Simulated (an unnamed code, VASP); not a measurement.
# How long does HSE06 take for CrN?

The system is a crystal of composition CrN. A run at the HSE06 level (2 atoms, 6×6×6 k mesh) took 13 min in VASP, with 4 MPI ranks on an Intel Xeon Platinum 8375C (Ice Lake).

Cell: 2 atoms, space group R-3m, edges of 2.867 Å, angles of 63.3°, 8.94 Å³ per atom. Single points with forces, stress and populations, run with VASP 6.6.1. Settings: plane waves to 520 eV with PAW (Cr_pv, N); a 6×6×6 k mesh; spin-polarised.
- PBE (also fields on a grid): 19 s with 1 MPI rank on an Intel Xeon Platinum 8259CL (Cascade Lake); no gap, pressure −2.2 GPa, net moment 2.45 μB
- HF: 25 min with 4 MPI ranks on an Intel Xeon Platinum 8375C (Ice Lake); gap 8.08 eV, pressure 24.8 GPa, net moment 3.00 μB
- HSE06: 13 min with 4 MPI ranks on an Intel Xeon Platinum 8375C (Ice Lake); gap 0.18 eV, pressure 6.7 GPa, net moment 3.00 μB
- PBE0: 9.8 min with 4 MPI ranks on an Intel Xeon Platinum 8559C (Emerald Rapids); gap 0.93 eV, pressure 6.7 GPa, net moment 3.00 μB

No ratio to PBE is drawn for HSE06 or PBE0, since the runs differ in hardware and settings. HSE06 gives a gap of 0.18 eV where PBE gives none. The times of HF, HSE06 and PBE0 include a first step with PBE, which took 8.0 s, 5.7 s and 5.0 s.

Starting cell: 2 atoms, space group Fm-3m, edges of 2.933 Å, angles of 60°, 8.92 Å³ per atom. Relaxations of cell and atoms, run with the unnamed code. Further output: populations. Settings: a 22×22×22 k mesh; spin-polarised. Each run used 1 thread of an Arm Neoverse V1.
- PBE-D3(BJ) (plane waves to 420 eV with PAW): relaxed volume 8.63 Å³/atom, no gap, net moment 2.30 μB
- r²SCAN (plane waves to 500 eV with PAW): relaxed volume 9.16 Å³/atom, no gap, net moment 2.93 μB

Each step of the HSE06 run was launched with `mpirun -np 4 vasp_std > vasp.out`.

Times are wall-clock times, each measured once on a shared host, where other jobs can slow it. Gaps are read on the k mesh, which can miss the band edges. Some runs may not have reached the lowest state. The results hold for the settings shown, and need not be converged.
